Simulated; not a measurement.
# How long does CCSD(T) take for CH6ClFGeSi?

CH6ClFGeSi has 11 atoms, and is taken here with a charge of +1 and with spin multiplicity 2. A run at the CCSD(T)/def2-TZVPP level (278 basis functions) finished in 25 s, on one NVIDIA H100 GPU and 2 threads of an AMD EPYC 7R13 (Zen 3). Every run below took under a minute.

Neighbour distances include: Ge–Cl 2.16 Å, Ge–Si 2.39 Å, Ge–F 1.74 Å, Ge–C 1.93 Å. Single points, run with an electronic-structure code. Settings: unrestricted. Each run used one NVIDIA H100 GPU and 2 threads of an AMD EPYC 7R13 (Zen 3).

| Method | Basis | Energy (hartree) | Correlation energy (hartree) | Wall time | Notes |
| --- | --- | --- | --- | --- | --- |
| PBE-D4 | def2-TZVPP (278 functions) | −2967.27934 | – | 3.6 s |  |
| r²SCAN-D4 | def2-TZVPP (278 functions) | −2967.94666 | – | 4.2 s |  |
| B3LYP-D4 | def2-TZVPP (278 functions) | −2968.17198 | – | 3.7 s |  |
| PBE0-D4 | def2-TZVPP (278 functions) | −2967.39431 | – | 3.4 s |  |
| ωB97M-V | def2-TZVPP (278 functions) | −2967.84408 | – | 5.5 s |  |
| B2PLYP | def2-TZVPP (278 functions) | −2967.35443 | – | 4.1 s | 21 frozen orbitals |
| MP2 | def2-QZVPP (523 functions) | −2965.79410 | −1.29994 | 13 s | 21 frozen orbitals |
| CCSD(T) | def2-TZVPP (278 functions) | −2965.48969 | −1.06631 | 25 s | 21 frozen orbitals |

No ratio to PBE-D4/def2-TZVPP is drawn for the higher levels, because of different settings or searches for a lower state.

The CCSD(T)/def2-TZVPP run was launched with `dft run in.yaml --threads 2 --pin off --events-out ev --progress --plain --max-ram 31744MiB --backend cuda --devices 0, --max-vram 18GiB`.

Times are wall-clock times, each measured once on a host shared with other jobs, which makes it rough. Other jobs may have used the GPU too. The times of the program are those of a development build of December 2026. Unless noted, its times include a search for a lower state from other starts. Results belong to these settings; their convergence is not shown here.
